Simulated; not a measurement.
C4H5FGeO at 3 levels of theory: results, times and hardware

C4H5FGeO (SMILES Fc1co[c]([GeH3])c1) has 12 atoms, and is taken here as neutral and with spin multiplicity 1. A run at the CCSD(T)/def2-SVP level (141 basis functions) finished in 20 s, on 2 threads of an Intel Xeon 6975P-C (Granite Rapids). Every run below took under a minute.

Neighbour distances include: Ge–C 1.95 Å, C–F 1.33 Å, C–O 1.36 to 1.37 Å, C–C 1.37 to 1.43 Å. Single points, run with an electronic-structure code. Hardware for each run: 2 threads of an Intel Xeon 6975P-C (Granite Rapids).

Method   Basis                       Energy (hartree)  Correlation energy (hartree)  Wall time  Notes
MP2      def2-TZVPP (304 functions)  −2405.49004       −1.36498                      10 s       15 frozen orbitals
CCSD(T)  def2-SVP (141 functions)    −2404.66009       −1.18505                      20 s       15 frozen orbitals

No ratio is drawn from the two times, since the runs differ in settings.

Another geometry was used too. Neighbour distances include: Ge–C 1.93 Å, C–F 1.34 Å, C–O 1.34 to 1.35 Å, C–C 1.36 to 1.41 Å. Single point, computed with an electronic-structure code. Settings: def2-SVP (141 functions); no search from other starts. r²SCAN-D4 took 2.4 s on 4 threads of an Arm Neoverse V1. Result: energy −2406.76897 hartree.

The CCSD(T)/def2-SVP run was launched with:
    dft run input.yaml --threads 2 --pin off --max-ram 5220MiB --events-out events.jsonl --progress --plain --runs-dir runs

Times are wall-clock times, each measured once on a host shared with other jobs, which makes it rough. The times of the program are those of a development build of December 2026. Unless noted, its times include a search for a lower state from other starts. Results belong to these settings; their convergence is not shown here.
